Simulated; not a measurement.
# What PBE and r²SCAN cost for Ga3As

The system is a crystal of composition Ga3As. A relaxation of cell and atoms at the r²SCAN level (4 atoms, 12×12×12 k mesh) took 55 s, on 1 thread of an Intel Xeon 6975P-C (Granite Rapids). Every run below took under a minute.

Starting cell: 4 atoms, space group Fm-3m, edges of 4.948 Å, angles of 60°, 21.41 Å³ per atom. Relaxations of cell and atoms, computed with an electronic-structure code. Settings: a 12×12×12 k mesh; no spin polarisation. Hardware for each run: 1 thread of an Intel Xeon 6975P-C (Granite Rapids).

| Method | Basis | Relaxed volume (Å³/atom) | Gap (eV) | Wall time |
| --- | --- | --- | --- | --- |
| PBE | PAW, 420 eV | 19.44 | none | 27 s |
| r²SCAN | PAW, 500 eV | 18.62 | none | 55 s |

No cost ratio is given, since the runs differ in settings.

The r²SCAN run was launched with `dft run input.yaml --threads 1 --pin off --max-ram 3072MiB --backend cpu --events-out ev --progress --plain --runs-dir out`.

Times are wall-clock times, each measured once on a host shared with other jobs, which makes it rough. The times of the program are those of a development build of December 2026. The results hold for the settings shown, and need not be converged.
